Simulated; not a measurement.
# What HF and PBE0 cost for HfN2H6Cl2

HfN2H6Cl2 has 11 atoms, and is taken here as neutral and with spin multiplicity 1. A geometry optimisation at the PBE0/def2-SVP level (126 basis functions) finished in 56 s, on 4 threads of an Intel Xeon Platinum 8259CL (Cascade Lake). Every run below took under five minutes.

Neighbour distances at the start: Hf–Cl 2.37 Å, Hf–N 2.00 to 2.15 Å, N–H 1.02 Å, H–H 0.72 Å. No bond of normal length joins HfN2H4Cl2 and H2, which come within 2.03 Å. Geometry optimisation, run with an electronic-structure code. Settings: def2-SVP (126 functions); core potential. PBE0 took 56 s on 4 threads of an Intel Xeon Platinum 8259CL (Cascade Lake). Result: energy −1080.92805 hartree, dipole 3.35 D.

Neighbour distances at the start: Hf–Cl 2.41 to 2.49 Å, Hf–N 2.02 Å, N–H 1.01 Å, H–H 0.71 Å. No bond of normal length joins HfN2H4Cl2 and H2, which come within 2.58 Å. Geometry optimisation, computed with an electronic-structure code. Settings: def2-SVP (126 functions); core potential. HF took 60 s on 2 threads of an AMD EPYC 7R43 (Zen 3). Result: energy −1078.71691 hartree, dipole 3.63 D.

The PBE0 run was launched with `dft run input.yaml --threads 4 --pin off --max-ram 5120MiB --backend cpu --events-out ev --progress --plain --runs-dir out`.

Each time is the wall time of a single run on a host shared with other jobs, which makes it rough. The program was a development build of December 2026, and later builds may differ in speed. Unless noted, its times include a search for a lower state from other starts. The results hold for the settings shown, and need not be converged.
